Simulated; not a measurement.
# What HF and r²SCAN cost for Si4H4O

Si4H4O (SMILES [SiH3][Si]1=[O+][Si-]=[SiH]1) has 9 atoms, and is taken here as neutral and with spin multiplicity 1. A run at the r²SCAN-D4/def2-SVP level (106 basis functions) needed 1.1 s, on 2 threads of an Intel Xeon 6975P-C (Granite Rapids). Every run below took under ten seconds.

Neighbour distances: Si–Si 2.29 to 2.36 Å, Si–O 1.67 to 1.68 Å, Si–H 1.47 to 1.52 Å. Single points, computed with an electronic-structure code. Hardware for each run: 2 threads of an Intel Xeon 6975P-C (Granite Rapids).

| Method | Basis | Energy (hartree) | HOMO–LUMO gap (eV) | Wall time | Notes |
| --- | --- | --- | --- | --- | --- |
| r²SCAN-D4 | def2-SVP (106 functions) | −1234.97475 | 1.00 | 1.1 s | no search from other starts |
| HF | STO-3G (45 functions) | −1218.47464 | – | 0.20 s |  |

No cost ratio is given, since the runs differ in settings.

The r²SCAN-D4/def2-SVP run was launched with `dft run input.yaml --threads 2 --pin off --max-ram 4350MiB --events-out events.jsonl --progress --plain --runs-dir runs`.

Each time is the wall time of a single run on a shared host, where other jobs can slow it. The program was a development build of December 2026, and later builds may differ in speed. Unless noted, its times include a search for a lower state from other starts. The results hold for the settings shown, and need not be converged.
